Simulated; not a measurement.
# Timings for W24S49: PBE, HSE06 and more

The system is a supercell of composition W24S49 with a charge of −2 per cell. A run at the HSE06 level (73 atoms, 1×1×1 shifted k mesh) took 18 s, on one NVIDIA H100 GPU and 4 threads of an AMD EPYC 7R13 (Zen 3), building on an earlier run. Every run below took under a minute.

Cell: 73 atoms, edges of 10.833, 10.833 and 12.165 Å, angles of 90°, 90° and 120°, 16.93 Å³ per atom. Single points with forces, computed with an electronic-structure code. Settings: no spin polarisation. Each run used one NVIDIA H100 GPU and 4 threads of an AMD EPYC 7R13 (Zen 3).

| Method | Basis | k mesh | Gap (eV) | Largest force (eV/Å) | Wall time | Notes |
| --- | --- | --- | --- | --- | --- | --- |
| PBE | PAW (an earlier set), 420 eV | 2×2×2 shifted | 0.44 | 0.087 | 7.6 s | started from an earlier run; also populations and analysis of states |
| r²SCAN | PAW (an earlier set), 500 eV | 2×2×2 shifted | 0.52 | 0.319 | 4.6 s |  |
| HSE06 | PAW (an earlier set), 420 eV | 1×1×1 shifted | 1.32 | 0.520 | 18 s | started from an earlier run; also populations and analysis of states |

No ratio to PBE is drawn for r²SCAN or HSE06, since the runs differ in settings.

Each time is the wall time of a single run on a host shared with other jobs, which makes it rough. Other jobs may have used the GPU too. The times of the program are those of a development build of December 2026. Gaps lie between the cell's highest filled and lowest empty level on the k mesh. The results hold for the settings shown, and need not be converged.
